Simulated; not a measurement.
Os3: results and run times by method

Os3 has 3 atoms, and is taken here as neutral and with spin multiplicity 3, which need not be its ground state. A run at the RPA@PBE/def2-TZVP level (120 basis functions) finished in 2.4 s, on 4 threads of an AMD EPYC 9R45 (Zen 5), building on an earlier run. Every run below took under five minutes.

Neighbour distances: Os–Os 2.23 to 2.45 Å. Single points, computed with an electronic-structure code. Settings: def2-TZVP (120 functions); unrestricted; core potential; started from an earlier run. Each run used 4 threads of an AMD EPYC 9R45 (Zen 5).

Method     Energy (hartree)  Correlation energy (hartree)  Wall time  Notes
LDA        −271.54924        –                             1.2 s      no search from other starts
PBE-D4     −272.08620        –                             2.4 s      no search from other starts
r²SCAN-D4  −272.04937        –                             7.0 s      no search from other starts
HF         −269.39892        –                             2.4 s      no search from other starts
PBE0-D4    −271.85951        –                             64 s
ωB97M-V    −271.55365        –                             20 s       no search from other starts
ωB97X-V    −271.69998        –                             17 s       no search from other starts
B2PLYP     −271.39756        –                             11 s       no frozen orbitals; no search from other starts
RPA@PBE    −270.98763        −1.82480                      2.4 s      no frozen orbitals; no search from other starts

No ratio to PBE-D4 is drawn for the higher levels, because of different settings or a start from an earlier run. ⟨S²⟩ of the unrestricted determinant reaches 5.20, against 2.00 for a pure spin state.

The RPA@PBE run was launched with:
    dft run in.yaml --threads 4 --pin off --events-out ev --progress --plain --max-ram 3916MiB

Each time is the wall time of a single run on a shared host, where other jobs can slow it. The program was a development build of December 2026, and later builds may differ in speed. Unless noted, its times include a search for a lower state from other starts. The results hold for the settings shown, and need not be converged.
